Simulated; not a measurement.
# Timings for GeSiNH7O: r²SCAN, CCSD(T) and more

GeSiNH7O (SMILES N[SiH](O)[GeH3]) has 11 atoms, and is taken here as neutral and with spin multiplicity 1. A run at the CCSD(T)/def2-SVP level (113 basis functions) took 7.5 s, on 2 threads of an Intel Xeon 6975P-C (Granite Rapids).

Neighbour distances include: Ge–Si 2.40 Å, Si–O 1.68 Å, Si–N 1.72 Å, Ge–H 1.55 Å. Single points, computed with an electronic-structure code. Each one ran with 2 threads of an Intel Xeon 6975P-C (Granite Rapids).

| Method | Basis | Energy (hartree) | Correlation energy (hartree) | Wall time | Notes |
| --- | --- | --- | --- | --- | --- |
| MP2 | def2-TZVPP (250 functions) | −2498.68450 | −0.84667 | 4.5 s | 16 frozen orbitals |
| CCSD(T) | def2-SVP (113 functions) | −2498.04675 | −0.75083 | 7.5 s | 16 frozen orbitals |

No cost ratio is given, since the runs differ in settings.

Another geometry was used too. Neighbour distances include: Ge–Si 2.33 Å, Si–O 1.63 Å, Si–N 1.72 Å, Ge–H 1.50 to 1.51 Å. Single point, run with an electronic-structure code. Settings: def2-SVP (113 functions); no search from other starts. r²SCAN-D4 took 1.2 s on 2 threads of an Intel Xeon 6975P-C (Granite Rapids). Result: energy −2500.18168 hartree, HOMO–LUMO gap 5.73 eV.

The CCSD(T)/def2-SVP run was launched with `dft run input.yaml --threads 2 --pin off --max-ram 5220MiB --events-out events.jsonl --progress --plain --runs-dir runs`.

Each time is the wall time of a single run on a host shared with other jobs, which makes it rough. The program was a development build of December 2026, and later builds may differ in speed. Unless noted, its times include a search for a lower state from other starts. Results belong to these settings; their convergence is not shown here.
